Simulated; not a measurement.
# What PBE and CCSD(T) cost for BeI2

BeI2 has 3 atoms, and is taken here as neutral and with spin multiplicity 5, which need not be its ground state. A run at the CCSD(T)/def2-TZVPP level (119 basis functions) needed 18 s, on 4 threads of an Arm Neoverse V2, building on an earlier run.

Neighbour distances: Be–I 2.84 Å. Single points, run with an electronic-structure code. Settings: unrestricted; no search from other starts; core potential; started from an earlier run. Hardware for each run: 4 threads of an Arm Neoverse V2.

| Method | Basis | Energy (hartree) | Correlation energy (hartree) | Wall time | Notes |
| --- | --- | --- | --- | --- | --- |
| BLYP-D4 | def2-TZVP (119 functions) | −609.85569 | – | 6.5 s |  |
| PBE-D4 | def2-TZVP (119 functions) | −609.90940 | – | 4.5 s |  |
| r²SCAN-D4 | def2-TZVP (119 functions) | −610.18819 | – | 15 s |  |
| HSE06-D4 | def2-TZVP (119 functions) | −609.96143 | – | 3.3 s |  |
| LC-ωPBE | def2-TZVP (119 functions) | −610.01698 | – | 3.4 s |  |
| ωB97M-V | def2-TZVP (119 functions) | −609.90486 | – | 16 s |  |
| MP2 | def2-TZVP (119 functions) | −608.80977 | −0.98169 | 1.4 s | 8 frozen orbitals |
| RPA@PBE | def2-TZVP (119 functions) | −609.09829 | −1.39646 | 8.5 s | 8 frozen orbitals |
| CCSD(T) | def2-TZVPP (119 functions) | −608.78989 | −0.96182 | 18 s | 8 frozen orbitals |

No ratio to PBE-D4/def2-TZVP is drawn for the higher levels, because of different settings or a start from an earlier run.

The CCSD(T)/def2-TZVPP run was launched with `dft run in.yaml --threads 4 --pin off --events-out ev --progress --plain --max-ram 3916MiB`.

Each time is the wall time of a single run on a shared host, where other jobs can slow it. The times of the program are those of a development build of December 2026. The results hold for the settings shown, and need not be converged.
